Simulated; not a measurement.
What HF and r²SCAN cost for GePNH3F

GePNH3F (SMILES [F][Ge-]=[N][PH3+]) has 7 atoms, and is taken here as neutral and with spin multiplicity 1. A run at the r²SCAN-D4/def2-SVP level (93 basis functions) finished in 0.84 s, on 2 threads of an Intel Xeon 6975P-C (Granite Rapids). Every run below took under ten seconds.

Neighbour distances: Ge–F 1.86 Å, Ge–N 1.82 Å, P–N 1.55 Å, P–H 1.39 Å. Single points, run with an electronic-structure code. Each run used 2 threads of an Intel Xeon 6975P-C (Granite Rapids).

Method     Basis                    Energy (hartree)  HOMO–LUMO gap (eV)  Wall time  Notes
r²SCAN-D4  def2-SVP (93 functions)  −2574.17100       4.27                0.84 s     no search from other starts
HF         STO-3G (40 functions)    −2542.04379       –                   0.14 s

No cost ratio is given, since the runs differ in settings.

The r²SCAN-D4/def2-SVP run was launched with:
    dft run input.yaml --threads 2 --pin off --max-ram 4350MiB --events-out events.jsonl --progress --plain --runs-dir runs

Each time is the wall time of a single run on a host shared with other jobs, which makes it rough. The program was a development build of December 2026, and later builds may differ in speed. Unless noted, its times include a search for a lower state from other starts. Results belong to these settings; their convergence is not shown here.
